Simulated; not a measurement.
What PBE and HSE06 cost for Zn35H2O36

The system is a supercell of composition Zn35H2O36 with a charge of −1 per cell. A run at the HSE06 level (73 atoms, 1×1×1 k mesh) took 7.2 min, on 8 threads of an Intel Xeon at 2.5 GHz (Skylake/Cascade Lake), building on an earlier run.

Cell: 73 atoms, edges of 9.840, 9.840 and 10.588 Å, angles of 90°, 90° and 120°, 12.16 Å³ per atom. Single points with forces, computed with an electronic-structure code. Settings: spin-polarised; total moment held.

Method  Basis                         k mesh         Gap (eV)  Largest force (eV/Å)  Net moment (μB)  Wall time  Hardware                                                 Notes
PBE     PAW (an earlier set), 420 eV  2×2×2 shifted  none      0.076                 1.00             3.9 min    8 threads, Intel Xeon at 2.5 GHz (Skylake/Cascade Lake)  started from an earlier run; also populations, field gradients and analysis of states
r²SCAN  PAW (an earlier set), 500 eV  2×2×2 shifted  none      0.327                 1.00             7.0 min    8 threads, Intel Xeon at 2.5 GHz (Skylake/Cascade Lake)
HSE06   PAW (an earlier set), 420 eV  1×1×1          0.30      0.582                 1.00             7.2 min    8 threads, Intel Xeon at 2.5 GHz (Skylake/Cascade Lake)  started from an earlier run; also populations, field gradients and analysis of states
HSE06   PAW (an earlier set), 420 eV  1×1×1          0.30      0.582                 1.00             41 s       1 × NVIDIA H100 + 4 threads, AMD EPYC 7R13 (Zen 3)       started from an earlier run; also populations, field gradients and analysis of states

No ratio to PBE is drawn for r²SCAN, HSE06 (CPU) or HSE06 (GPU), since the runs differ in hardware or settings. At one k point in this cell, the results of HSE06 (CPU) and HSE06 (GPU) may be off.

The HSE06 (CPU) run was launched with:
    dft run input.yaml --threads 8 --pin off --max-ram 19783MiB --backend cpu --events-out ev --progress --plain --runs-dir out

Each time is the wall time of a single run on a shared host, where other jobs can slow it. Other jobs may have used the GPU too. The program was a development build of December 2026, and later builds may differ in speed. With spin, its times can include a search for a lower state. Gaps lie between the cell's highest filled and lowest empty level on the k mesh. The 1×1×1 mesh is coarse, and a denser one would cost more. Results belong to these settings; their convergence is not shown here.
